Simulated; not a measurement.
# Timings for Ga48AlN46: PBE, HSE06 and more

The system is a supercell of composition Ga48AlN46. A run at the HSE06 level (95 atoms, 1×1×1 shifted k mesh) took 89 s, on one NVIDIA H100 GPU and 4 threads of an AMD EPYC 7R13 (Zen 3), building on an earlier run.

Cell: 95 atoms, edges of 11.150, 11.150 and 10.487 Å, angles of 90°, 90° and 120°, 11.88 Å³ per atom. Single points with forces, run with an electronic-structure code. Settings: spin-polarised; total moment held. Each one ran with one NVIDIA H100 GPU and 4 threads of an AMD EPYC 7R13 (Zen 3).
- PBE (plane waves to 420 eV with PAW (an earlier set); 2×2×2 shifted mesh; started from an earlier run; also populations, field gradients and analysis of states): 28 s; gap 0.27 eV, largest force 0.087 eV/Å, net moment 1.00 μB
- r²SCAN (plane waves to 500 eV with PAW (an earlier set); 1×1×1 shifted mesh): 4.5 s; gap 0.69 eV, largest force 0.281 eV/Å, net moment 1.00 μB
- HSE06 (plane waves to 420 eV with PAW (an earlier set); 1×1×1 shifted mesh; started from an earlier run; also populations, field gradients and analysis of states): 89 s; gap 1.14 eV, largest force 0.401 eV/Å, net moment 1.00 μB

No ratio to PBE is drawn for r²SCAN or HSE06, since the runs differ in settings.

Times are wall-clock times, each measured once on a shared host, where other jobs can slow it. Other jobs may have used the GPU too. The program was a development build of December 2026, and later builds may differ in speed. With spin, its times can include a search for a lower state. Gaps lie between the cell's highest filled and lowest empty level on the k mesh. Results belong to these settings; their convergence is not shown here.
